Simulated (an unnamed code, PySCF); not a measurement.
What LDA and CCSD(T) cost for C6H12S

C6H12S (SMILES CSC1CCCC1) has 19 atoms, and is taken here as neutral and with spin multiplicity 1. A run at the CCSD(T)/def2-TZVPP level (396 basis functions) needed 18 s in the unnamed code, on one NVIDIA H100 GPU and 2 threads of an AMD EPYC 7R13 (Zen 3).

Neighbour distances: C–S 1.80 Å, C–C 1.52 to 1.54 Å, C–H 1.09 to 1.10 Å. Single points, run with the unnamed code. Each run used one NVIDIA H100 GPU and 2 threads of an AMD EPYC 7R13 (Zen 3).

Method      Basis                       Energy (hartree)  Correlation energy (hartree)  HOMO–LUMO gap (eV)  Dipole (D)  Wall time  Notes
LDA         def2-TZVPP (396 functions)  −630.55666        –                             4.83                –           4.6 s
revPBE-D4   def2-TZVPP (396 functions)  −634.06178        –                             4.97                –           5.5 s
B97M-V      def2-TZVPP (396 functions)  −634.06504        –                             5.47                –           8.0 s
r²SCAN-D4   def2-TZVPP (396 functions)  −633.98465        –                             5.53                1.68        8.0 s      also forces
HSE06-D4    def2-TZVPP (396 functions)  −633.72015        –                             6.28                –           8.5 s
PBE0-D4     def2-TZVPP (396 functions)  −633.74358        –                             7.06                –           6.0 s
r²SCAN0-D4  def2-TZVPP (396 functions)  −633.96596        –                             7.48                –           7.5 s
PBE-QIDH    def2-TZVPP (396 functions)  −633.61511        –                             –                   –           11 s       11 frozen orbitals
MP2         def2-QZVPP (772 functions)  −633.13712        −1.29408                      –                   –           10 s       11 frozen orbitals
RPA@PBE     def2-TZVPP (396 functions)  −633.77802        −2.02595                      –                   –           7.0 s      11 frozen orbitals
CCSD(T)     def2-TZVPP (396 functions)  −633.16125        −1.34026                      –                   –           18 s       11 frozen orbitals

No ratio to LDA/def2-TZVPP is drawn for the higher levels, because of different settings or a GPU on a shared host.

Another geometry was used too. Neighbour distances: C–S 1.81 to 1.83 Å, C–C 1.53 to 1.54 Å, C–H 1.08 to 1.09 Å. TDDFT calculations with polarisability, run with PySCF 2.14.0 (with in-house routines). Settings: density fitting. Each run used 1 thread of an Arm Neoverse V2.

Method  Basis                      Lowest singlet excitation (eV)  HOMO–LUMO gap (eV)  Notes
KT3     pcseg-1 (162 functions)    5.17                            5.04                1 singlet and 2 triplets; continuum solvent, acetone
PBE0    def2-SVPD (243 functions)  5.20                            6.67                6 singlets and 2 triplets

The CCSD(T)/def2-TZVPP run was launched with:
    dft run in.yaml --threads 2 --pin off --events-out ev --progress --plain --max-ram 32768MiB --backend cuda --devices 0, --max-vram 18GiB

Each time is the wall time of a single run on a host shared with other jobs, which makes it rough. Other jobs may have used the GPU too. The unnamed code was a development build of December 2026, and later builds may differ in speed. Unless noted, its times include a search for a lower state from other starts. The results hold for the settings shown, and need not be converged.
